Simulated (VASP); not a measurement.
# Timings for Ba4ZrTi3O12: PBE, r²SCAN and more

The system is a crystal of composition Ba4ZrTi3O12. A relaxation of cell and atoms at the r²SCAN level (20 atoms, 6×6×6 k mesh) took 31 min in VASP, with 4 MPI ranks on an Intel Xeon 6975P-C (Granite Rapids).

Starting cell: 20 atoms, space group Im-3m, edges of 7.019 Å, angles of 109.5°, 13.31 Å³ per atom. Relaxations of cell and atoms, computed with VASP 6.6.1. Settings: plane waves to 600 eV with PAW (Ba_sv, O, Ti_sv, Zr_sv); a 6×6×6 k mesh; no spin polarisation.

| Method | Relaxed volume (Å³/atom) | Gap (eV) | Wall time | Hardware |
| --- | --- | --- | --- | --- |
| PBE | 13.61 | 1.93 | 15 min | 4 MPI ranks, Intel Xeon 6975P-C (Granite Rapids) |
| PBEsol | 13.14 | 1.96 | 19 min | 4 MPI ranks, Intel Xeon Platinum 8259CL (Cascade Lake) |
| r²SCAN | 13.37 | 2.37 | 31 min | 4 MPI ranks, Intel Xeon 6975P-C (Granite Rapids) |

No ratio to PBE is drawn for r²SCAN, because of possibly different numbers of steps. The cell relaxes to 13.37 Å³ per atom with r²SCAN, against 13.61 with PBE.

The r²SCAN run was launched with `mpirun -np 4 vasp_std > vasp.out`.

Each time is the wall time of a single run on a shared host, where other jobs can slow it. Gaps are read on the k mesh, which can miss the band edges. The results hold for the settings shown, and need not be converged.
